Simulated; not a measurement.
# CH8FNSi at 12 levels of theory: results, times and hardware

CH8FNSi has 12 atoms, and is taken here as neutral and with spin multiplicity 1. A run at the CCSD(T)/def2-TZVPP level (247 basis functions) needed 2.6 min, on 4 threads of an Arm Neoverse V1. Every run below took under five minutes.

Neighbour distances include: Si–F 1.99 Å, Si–N 1.69 Å, Si–C 2.10 Å, Si–H 1.48 to 1.50 Å. The geometry comes from a search for a transition state. Single points, run with an electronic-structure code. Hardware for each run: 4 threads of an Arm Neoverse V1.

| Method | Basis | Energy (hartree) | Correlation energy (hartree) | HOMO–LUMO gap (eV) | Wall time | Notes |
| --- | --- | --- | --- | --- | --- | --- |
| BLYP-D4 | def2-TZVPP (247 functions) | −487.04495 | – | – | 1.9 s |  |
| PBE-D4 | def2-TZVPP (247 functions) | −486.72571 | – | – | 1.9 s |  |
| B97M-V | def2-TZVPP (247 functions) | −486.97091 | – | – | 9.5 s |  |
| r²SCAN-D4 | def2-TZVPP (247 functions) | −486.97238 | – | – | 4.4 s |  |
| HF | STO-3G (32 functions) | −479.27508 | – | – | 0.10 s |  |
| B3LYP-D4 | def2-TZVPP (247 functions) | −487.13471 | – | – | 2.6 s |  |
| PBE0-D4 | def2-TZVPP (247 functions) | −486.76378 | – | 8.41 | 4.3 s |  |
| ωB97M-V | def2-TZVPP (247 functions) | −486.98565 | – | – | 8.5 s |  |
| PBE-QIDH | def2-TZVPP (247 functions) | −486.65015 | – | – | 6.0 s | 8 frozen orbitals |
| MP2 | def2-QZVPP (481 functions) | −486.31406 | −0.89079 | – | 30 s | 8 frozen orbitals |
| RPA@PBE | def2-TZVPP (247 functions) | −486.70531 | −1.35549 | – | 5.5 s | 8 frozen orbitals |
| CCSD(T) | def2-TZVPP (247 functions) | −486.29832 | −0.89401 | – | 2.6 min | 8 frozen orbitals |

On like hardware and at like settings, PBE-QIDH/def2-TZVPP took about 3.1 times as long as PBE-D4/def2-TZVPP, RPA@PBE/def2-TZVPP about 2.8 times and CCSD(T)/def2-TZVPP about 81 times. No ratio to PBE-D4/def2-TZVPP is drawn for MP2/def2-QZVPP, since the runs differ in settings.

The CCSD(T)/def2-TZVPP run was launched with `dft run in.yaml --threads 4 --pin off --events-out ev --progress --plain --max-ram 9574MiB`.

Times are wall-clock times, each measured once on a shared host, where other jobs can slow it. The program was a development build of December 2026, and later builds may differ in speed. Unless noted, its times include a search for a lower state from other starts. The results hold for the settings shown, and need not be converged.
